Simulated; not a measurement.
# Ag2H at 3 levels of theory: results, times and hardware

Ag2H has 3 atoms, and is taken here with a charge of −1 and with spin multiplicity 1. A run at the PBE0-D4/def2-TZVPD level (89 basis functions) took 0.76 s, on 4 threads of an Arm Neoverse V2.

Neighbour distances: Ag–Ag 2.97 Å, Ag–H 1.70 Å. Single points, run with an electronic-structure code. Settings: def2-TZVPD (89 functions); core potential. Each run used 4 threads of an Arm Neoverse V2.
- PBE-D4 (no search from other starts; started from an earlier run): 0.70 s; energy −294.63598 hartree, HOMO–LUMO gap 0.84 eV
- r²SCAN-D4 (no search from other starts; started from an earlier run): 1.9 s; energy −294.69777 hartree, HOMO–LUMO gap 0.93 eV
- PBE0-D4: 0.76 s; energy −294.57808 hartree, HOMO–LUMO gap 1.61 eV

No ratio to PBE-D4 is drawn for r²SCAN-D4 or PBE0-D4, because of different settings or a start from an earlier run. The highest filled level lies above zero in at least one run, where the extra charge is then held only by the finite basis.

The PBE0-D4 run was launched with `dft run in.yaml --threads 4 --pin off --events-out ev --progress --plain --max-ram 3916MiB`.

Times are wall-clock times, each measured once on a shared host, where other jobs can slow it. The program was a development build of December 2026, and later builds may differ in speed. Unless noted, its times include a search for a lower state from other starts. The results hold for the settings shown, and need not be converged.
